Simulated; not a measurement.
How long does CCSD(T) take for SbH5?

SbH5 (SMILES [H][H].[SbH3]) has 6 atoms, and is taken here as neutral and with spin multiplicity 1. A run at the CCSD(T)/def2-TZVPPD level (141 basis functions) needed 11 s, on 2 threads of an Arm Neoverse V2.

Neighbour distances: Sb–H 1.71 Å, H–H 0.75 Å. No bond of normal length joins H2 and SbH3, which come within 3.06 Å. Single points, computed with an electronic-structure code. Settings: core potential. Each one ran with 2 threads of an Arm Neoverse V2.

Method     Basis                        Energy (hartree)  Correlation energy (hartree)  HOMO–LUMO gap (eV)  Wall time  Notes
BLYP-D4    def2-TZVPPD (141 functions)  −243.14719        –                             –                   1.0 s
PBE-D4     def2-TZVPPD (141 functions)  −243.18468        –                             –                   0.85 s
B97M-V     def2-TZVPPD (141 functions)  −243.20402        –                             –                   4.0 s
r²SCAN-D4  def2-TZVPPD (141 functions)  −243.29181        –                             –                   1.5 s
B3LYP-D4   def2-TZVPPD (141 functions)  −243.30180        –                             –                   1.1 s
PBE0-D4    def2-TZVPPD (141 functions)  −243.20110        –                             7.30                1.0 s
ωB97M-V    def2-TZVPPD (141 functions)  −243.13681        –                             –                   3.5 s
B2PLYP     def2-TZVPPD (141 functions)  −242.98446        –                             –                   1.8 s      4 frozen orbitals
MP2        def2-QZVPPD (253 functions)  −242.75749        −0.64204                      –                   3.4 s      4 frozen orbitals
CCSD(T)    def2-TZVPPD (141 functions)  −242.54414        −0.43116                      –                   11 s       4 frozen orbitals

On like hardware and at like settings, ωB97M-V/def2-TZVPPD took about 3.5 times as long as BLYP-D4/def2-TZVPPD, B2PLYP/def2-TZVPPD about 1.8 times and CCSD(T)/def2-TZVPPD about 11 times. No ratio to BLYP-D4/def2-TZVPPD is drawn for MP2/def2-QZVPPD, since the runs differ in settings.

The CCSD(T)/def2-TZVPPD run was launched with:
    dft run in.yaml --threads 2 --pin off --events-out ev --progress --plain --max-ram 5222MiB

Times are wall-clock times, each measured once on a host shared with other jobs, which makes it rough. The times of the program are those of a development build of December 2026. Unless noted, its times include a search for a lower state from other starts. Results belong to these settings; their convergence is not shown here.
